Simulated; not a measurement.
# What PBE and CCSD(T) cost for C2H5BSi

C2H5BSi has 9 atoms, and is taken here as neutral and with spin multiplicity 1. A run at the CCSD(T)/def2-TZVPP level (205 basis functions) needed 70 s, on 2 threads of an Arm Neoverse V1.

Neighbour distances include: Si–C 1.88 to 2.25 Å, C–C 1.61 Å, B–C 1.47 to 1.54 Å, Si–H 1.53 Å. Single points, run with an electronic-structure code. Settings: def2-TZVPP (205 functions). Each one ran with 2 threads of an Arm Neoverse V1.
- PBE-D4: 2.9 s; energy −393.20078 hartree
- r²SCAN-D4: 6.0 s; energy −393.39889 hartree
- B3LYP-D4: 3.4 s; energy −393.53142 hartree
- PBE0-D4: 3.7 s; energy −393.24243 hartree, HOMO–LUMO gap 4.77 eV
- ωB97M-V: 12 s; energy −393.41912 hartree
- CCSD(T) (8 frozen orbitals): 70 s; energy −392.79390 hartree, correlation energy −0.61034 hartree

On like hardware and at like settings, r²SCAN-D4 took about 2.1 times as long as PBE-D4, ωB97M-V about 4.0 times and CCSD(T) about 24 times.

The CCSD(T) run was launched with `dft run in.yaml --threads 2 --pin off --events-out ev --progress --plain --max-ram 4352MiB`.

Each time is the wall time of a single run on a host shared with other jobs, which makes it rough. The program was a development build of December 2026, and later builds may differ in speed. Unless noted, its times include a search for a lower state from other starts. The results hold for the settings shown, and need not be converged.
